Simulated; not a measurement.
# Timings for C3H3BClNS: r²SCAN, CCSD(T) and more

C3H3BClNS (SMILES Bc1scnc1Cl) has 10 atoms, and is taken here as neutral and with spin multiplicity 1. A run at the CCSD(T)/def2-SVP level (121 basis functions) needed 17 s, on 2 threads of an Intel Xeon at 2.7 GHz. Every run below took under a minute.

Neighbour distances include: C–Cl 1.71 Å, C–S 1.71 to 1.74 Å, C–N 1.31 to 1.35 Å, C–C 1.40 Å. Single points, computed with an electronic-structure code. Each run used 2 threads of an Intel Xeon at 2.7 GHz.
- PBE0 (def2-SVPD, 178 functions; also forces): 6.9 s; energy −1053.17996 hartree, HOMO–LUMO gap 5.01 eV, dipole 2.20 D
- MP2 (def2-TZVPP, 281 functions; 15 frozen orbitals): 12 s; energy −1052.70643 hartree, correlation energy −1.12646 hartree
- CCSD(T) (def2-SVP, 121 functions; 15 frozen orbitals): 17 s; energy −1052.03632 hartree, correlation energy −0.97648 hartree

No ratio to PBE0/def2-SVPD is drawn for MP2/def2-TZVPP or CCSD(T)/def2-SVP, since the runs differ in settings.

Another geometry was used too. Neighbour distances include: C–Cl 1.69 Å, C–S 1.72 to 1.75 Å, C–N 1.29 to 1.35 Å, C–C 1.39 Å. Single point, computed with an electronic-structure code. Settings: def2-SVP (121 functions); no search from other starts. r²SCAN-D4 took 2.6 s on 2 threads of an Intel Xeon at 2.7 GHz. Result: energy −1053.51352 hartree, HOMO–LUMO gap 3.54 eV.

The CCSD(T)/def2-SVP run was launched with `dft run input.yaml --threads 2 --pin off --max-ram 5220MiB --events-out events.jsonl --progress --plain --runs-dir runs`.

Each time is the wall time of a single run on a host shared with other jobs, which makes it rough. The program was a development build of December 2026, and later builds may differ in speed. Unless noted, its times include a search for a lower state from other starts. Results belong to these settings; their convergence is not shown here.
